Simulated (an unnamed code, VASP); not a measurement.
What r²SCAN cost for K2SnS3

The system is a periodic cell of composition K2SnS3. A relaxation of cell and atoms at the r²SCAN+rVV10 level (6 atoms, 6×6×2 k mesh) finished in 2.2 min in the unnamed code, on 2 threads of an AMD EPYC 7R13 (Zen 3).

Starting cell: 6 atoms, edges of 4.083, 3.997 and 10.118 Å, angles of 90°, 27.52 Å³ per atom. Relaxation of cell and atoms, run with the unnamed code. Further output: fields on a grid. Settings: plane waves to 500 eV with PAW; a 6×6×2 k mesh; no spin polarisation. r²SCAN+rVV10 took 2.2 min on 2 threads of an AMD EPYC 7R13 (Zen 3). Result: relaxed volume 27.71 Å³/atom, no gap.

Starting cell: 6 atoms, edges of 4.890, 4.292 and 8.677 Å, angles of 90°, 90.1° and 90°, 30.35 Å³ per atom. Relaxation of cell and atoms, computed with VASP 6.6.1. Settings: plane waves to 500 eV with PAW (K_sv, S, Sn_d); a 4×6×4 k mesh; no spin polarisation; PBEsol. Result: relaxed volume 27.53 Å³/atom, no gap.

The r²SCAN+rVV10 run was launched with:
    dft run input.yaml --threads 2 --pin off --max-ram 20275MiB --backend cpu --events-out ev --progress --plain --runs-dir out

Times are wall-clock times, each measured once on a host shared with other jobs, which makes it rough. The unnamed code was a development build of December 2026, and later builds may differ in speed. The results hold for the settings shown, and need not be converged.
